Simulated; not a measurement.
# C2H5AlClN at 2 levels of theory: results, times and hardware

C2H5AlClN has 10 atoms, and is taken here with a charge of +1 and with spin multiplicity 2. A run at the r²SCAN0/aug-cc-pVDZ level (168 basis functions) needed 11 s, on 4 threads of an Intel Xeon Platinum 8581C (Emerald Rapids).

Neighbour distances include: C–Cl 1.78 Å, Al–C 1.94 to 1.99 Å, C–N 1.26 Å, Al–H 1.59 Å. Single point with forces, run with an electronic-structure code. Settings: aug-cc-pVDZ (168 functions); restricted open-shell. r²SCAN0 took 11 s on 4 threads of an Intel Xeon Platinum 8581C (Emerald Rapids). Result: energy −836.09050 hartree.

Another geometry was used too. Neighbour distances include: C–Cl 1.78 Å, Al–C 1.95 to 1.97 Å, C–N 1.28 Å, Al–H 1.58 Å. The geometry need not be a minimum. Single point, run with an electronic-structure code. Settings: 6-31G* (88 functions); unrestricted. ωB97 took 3.5 s on 4 threads of an Intel Xeon Platinum 8581C (Emerald Rapids). Result: energy −836.15069 hartree.

The r²SCAN0/aug-cc-pVDZ run was launched with `dft run in.yaml --threads 4 --pin off --events-out ev --progress --plain --max-ram 10444MiB`.

Times are wall-clock times, each measured once on a shared host, where other jobs can slow it. The program was a development build of December 2026, and later builds may differ in speed. Unless noted, its times include a search for a lower state from other starts. The results hold for the settings shown, and need not be converged.
